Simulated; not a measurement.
# MgAlBH4: results and run times by method

MgAlBH4 has 7 atoms, and is taken here as neutral and with spin multiplicity 1. A run at the CCSD(T)/def2-TZVPP level (161 basis functions) finished in 16 s, on 2 threads of an Intel Xeon at 2.3 GHz.

Neighbour distances include: Mg–Al 3.21 Å, Al–B 1.95 Å, Mg–B 2.27 Å, Al–H 1.59 Å. Single points, run with an electronic-structure code. Settings: def2-TZVPP (161 functions). Each one ran with 2 threads of an Intel Xeon at 2.3 GHz.

| Method | Energy (hartree) | Correlation energy (hartree) | HOMO–LUMO gap (eV) | Wall time | Notes |
| --- | --- | --- | --- | --- | --- |
| PBE-D4 | −469.39809 | – | – | 1.8 s |  |
| r²SCAN-D4 | −469.62828 | – | – | 2.7 s |  |
| B3LYP-D4 | −469.76517 | – | – | 2.0 s |  |
| PBE0-D4 | −469.44582 | – | 3.82 | 2.0 s |  |
| ωB97M-V | −469.64462 | – | – | 6.5 s |  |
| CCSD(T) | −468.92935 | −0.46436 | – | 16 s | 7 frozen orbitals |

With matching settings and hardware, r²SCAN-D4 took about 1.5 times as long as PBE-D4, ωB97M-V about 3.6 times and CCSD(T) about 8.9 times.

The CCSD(T) run was launched with `dft run in.yaml --threads 2 --pin off --events-out ev --progress --plain --max-ram 4352MiB`.

Each time is the wall time of a single run on a shared host, where other jobs can slow it. The program was a development build of December 2026, and later builds may differ in speed. Unless noted, its times include a search for a lower state from other starts. The results hold for the settings shown, and need not be converged.
